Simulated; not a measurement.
# What PBE and CCSD(T) cost for CH3FGeOS

CH3FGeOS (SMILES [OH][Ge]1([F])[CH2][S]1) has 8 atoms, and is taken here as neutral and with spin multiplicity 1. A run at the CCSD(T)/def2-TZVPP level (225 basis functions) took 2.6 min, on 4 threads of an Arm Neoverse V1. Every run below took under five minutes.

Neighbour distances include: Ge–S 2.16 Å, Ge–F 1.72 Å, Ge–O 1.75 Å, Ge–C 1.90 Å. Single points, run with an electronic-structure code. Hardware for each run: 4 threads of an Arm Neoverse V1.

| Method | Basis | Energy (hartree) | Correlation energy (hartree) | HOMO–LUMO gap (eV) | Dipole (D) | Wall time | Notes |
| --- | --- | --- | --- | --- | --- | --- | --- |
| PBE-D4 | def2-TZVPP (225 functions) | −2689.63428 | – | 4.01 | 2.36 | 2.7 s | also forces |
| r²SCAN-D4 | def2-TZVPP (225 functions) | −2690.20299 | – | 4.55 | 2.45 | 4.8 s | also forces |
| B3LYP-D4 | def2-TZVPP (225 functions) | −2690.40443 | – | 5.68 | 2.47 | 4.9 s | also forces |
| PBE0-D4 | def2-TZVPP (225 functions) | −2689.71895 | – | 6.26 | – | 3.0 s |  |
| ωB97X-V | def2-TZVPP (225 functions) | −2690.01216 | – | 10.82 | – | 8.0 s |  |
| B2PLYP | def2-TZVPP (225 functions) | −2689.70644 | – | – | – | 5.5 s | 17 frozen orbitals |
| MP2 | def2-QZVPP (420 functions) | −2688.44394 | −1.41061 | – | – | 28 s | 17 frozen orbitals |
| CCSD(T) | def2-TZVPP (225 functions) | −2688.10766 | −1.13784 | – | – | 2.6 min | 17 frozen orbitals |

With matching settings and hardware, r²SCAN-D4/def2-TZVPP took about 1.8 times as long as PBE-D4/def2-TZVPP, and B3LYP-D4/def2-TZVPP about 1.8 times. No ratio to PBE-D4/def2-TZVPP is drawn for the other higher levels, since the runs differ in settings.

The CCSD(T)/def2-TZVPP run was launched with `dft run in.yaml --threads 4 --pin off --events-out ev --progress --plain --max-ram 10444MiB`.

Each time is the wall time of a single run on a host shared with other jobs, which makes it rough. The times of the program are those of a development build of December 2026. Unless noted, its times include a search for a lower state from other starts. The results hold for the settings shown, and need not be converged.
